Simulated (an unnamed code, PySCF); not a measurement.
# What r²SCAN and CCSD(T) cost for C4H10BFSi

C4H10BFSi (SMILES C=CC[SiH2]CBF) has 17 atoms, and is taken here as neutral and with spin multiplicity 1. A run at the CCSD(T)/def2-SVP level (152 basis functions) needed 44 s in the unnamed code, on 4 threads of an Arm Neoverse V1.

Neighbour distances include: Si–C 1.90 to 1.91 Å, B–F 1.33 Å, C–C 1.34 to 1.50 Å, B–C 1.55 Å. Single points, run with the unnamed code. Each run used 4 threads of an Arm Neoverse V1.

| Method | Basis | Energy (hartree) | Correlation energy (hartree) | Wall time | Notes |
| --- | --- | --- | --- | --- | --- |
| MP2 | def2-TZVPP (368 functions) | −571.66834 | −1.14281 | 13 s | 11 frozen orbitals |
| CCSD(T) | def2-SVP (152 functions) | −571.12249 | −1.02403 | 44 s | 11 frozen orbitals |

No ratio is drawn from the two times, since the runs differ in settings.

Another geometry was used too. Neighbour distances include: Si–C 1.89 to 1.91 Å, B–F 1.33 Å, C–C 1.34 to 1.51 Å, B–C 1.55 Å. NMR calculation, computed with PySCF 2.14.0 (with in-house routines). Settings: pcSseg-1 (176 functions); density fitting; PBE0. Result: mean C shielding 109.6 ppm, mean H shielding 27.66 ppm, HOMO–LUMO gap 6.93 eV.

Another geometry was used too. Neighbour distances include: Si–C 1.91 to 1.92 Å, B–F 1.32 Å, C–C 1.32 to 1.49 Å, B–C 1.55 Å. Single point, computed with the unnamed code. Settings: def2-SVP (152 functions); no search from other starts. r²SCAN-D4 took 2.3 s on 4 threads of an Arm Neoverse V1. Result: energy −572.18105 hartree.

The CCSD(T)/def2-SVP run was launched with `dft run input.yaml --threads 4 --pin off --max-ram 7830MiB --events-out events.jsonl --progress --plain --runs-dir runs`.

Each time is the wall time of a single run on a host shared with other jobs, which makes it rough. The unnamed code was a development build of December 2026, and later builds may differ in speed. Unless noted, its times include a search for a lower state from other starts. The results hold for the settings shown, and need not be converged.
